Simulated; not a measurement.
# BaMg2O3 at 4 levels of theory: results, times and hardware

The system is a crystal of composition BaMg2O3. A run at the HSE06 level (6 atoms, 6×6×2 k mesh) needed 40 s, on 4 threads of an Arm Neoverse V1. Every run below took under a minute.

Cell: 6 atoms, space group P-3m1, edges of 3.262, 3.262 and 8.280 Å, angles of 90°, 90° and 120°, 12.72 Å³ per atom. Single points with forces, stress and bands on a path, run with an electronic-structure code. Settings: no spin polarisation. Each one ran with 4 threads of an Arm Neoverse V1.
- PBE (plane waves to 420 eV with PAW; 12×12×4 mesh): 4.2 s; gap 1.55 eV, pressure 3.0 GPa, largest force 0.091 eV/Å
- r²SCAN (plane waves to 500 eV with PAW; 12×12×4 mesh; also fields on a grid): 8.1 s; gap 1.91 eV, pressure 0.0 GPa, largest force 0.001 eV/Å
- HSE06 (plane waves to 420 eV with PAW; 6×6×2 mesh): 40 s; gap 2.79 eV, pressure −0.9 GPa, largest force 0.184 eV/Å
- PBE0 (plane waves to 420 eV with PAW; 6×6×2 mesh; also fields on a grid): 40 s; gap 3.52 eV, pressure −0.8 GPa, largest force 0.185 eV/Å

No ratio to PBE is drawn for r²SCAN, HSE06 or PBE0, since the runs differ in settings.

Starting cell: 6 atoms, space group P-3m1, edges of 3.301, 3.301 and 8.318 Å, angles of 90°, 90° and 120°, 13.09 Å³ per atom. Relaxation of cell and atoms, run with an electronic-structure code. Settings: plane waves to 500 eV with PAW; a 12×12×4 k mesh; no spin polarisation. r²SCAN took 29 s on 4 threads of an Arm Neoverse V1. Result: relaxed volume 12.72 Å³/atom, gap 1.91 eV.

The HSE06 run was launched with `dft run input.yaml --threads 4 --pin off --max-ram 5529MiB --backend cpu --events-out ev --progress --plain --runs-dir out`.

Times are wall-clock times, each measured once on a shared host, where other jobs can slow it. The program was a development build of December 2026, and later builds may differ in speed. Gaps are read on the k mesh, which can miss the band edges. Results belong to these settings; their convergence is not shown here.
